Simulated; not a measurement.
# CH5BO3 at 8 levels of theory: results, times and hardware

CH5BO3 (SMILES OBOCO) has 10 atoms, and is taken here as neutral and with spin multiplicity 1. A run at the CCSD(T)/def2-TZVPP level (225 basis functions) needed 27 s, on 4 threads of an Intel Xeon 6975P-C (Granite Rapids). Every run below took under a minute.

Neighbour distances include: C–O 1.39 to 1.41 Å, B–O 1.36 Å, O–H 0.96 Å, C–H 1.09 to 1.10 Å. Single points, run with an electronic-structure code. Hardware for each run: 4 threads of an Intel Xeon 6975P-C (Granite Rapids).

| Method | Basis | Energy (hartree) | Correlation energy (hartree) | HOMO–LUMO gap (eV) | Dipole (D) | Wall time | Notes |
| --- | --- | --- | --- | --- | --- | --- | --- |
| PBE-D4 | def2-TZVPP (225 functions) | −291.52326 | – | 6.76 | 0.58 | 1.0 s | also forces |
| r²SCAN-D4 | def2-TZVPP (225 functions) | −291.70219 | – | 7.53 | 0.64 | 1.6 s | also forces |
| B3LYP-D4 | def2-TZVPP (225 functions) | −291.87151 | – | 8.91 | 0.72 | 1.6 s | also forces |
| PBE0-D4 | def2-TZVPP (225 functions) | −291.53308 | – | 9.44 | – | 1.1 s |  |
| ωB97X-V | def2-TZVPP (225 functions) | −291.75898 | – | 14.03 | – | 2.6 s |  |
| B2PLYP | def2-TZVPP (225 functions) | −291.64901 | – | – | – | 2.0 s | 5 frozen orbitals |
| MP2 | def2-QZVPP (435 functions) | −291.34926 | −1.05888 | – | – | 8.5 s | 5 frozen orbitals |
| CCSD(T) | def2-TZVPP (225 functions) | −291.31852 | −1.04216 | – | – | 27 s | 5 frozen orbitals |

At the same numerical settings on the same kind of machine, r²SCAN-D4/def2-TZVPP took about 1.6 times as long as PBE-D4/def2-TZVPP, and B3LYP-D4/def2-TZVPP about 1.6 times. No ratio to PBE-D4/def2-TZVPP is drawn for the other higher levels, since the runs differ in settings.

The CCSD(T)/def2-TZVPP run was launched with `dft run in.yaml --threads 4 --pin off --events-out ev --progress --plain --max-ram 10444MiB`.

Times are wall-clock times, each measured once on a shared host, where other jobs can slow it. The program was a development build of December 2026, and later builds may differ in speed. Unless noted, its times include a search for a lower state from other starts. Results belong to these settings; their convergence is not shown here.
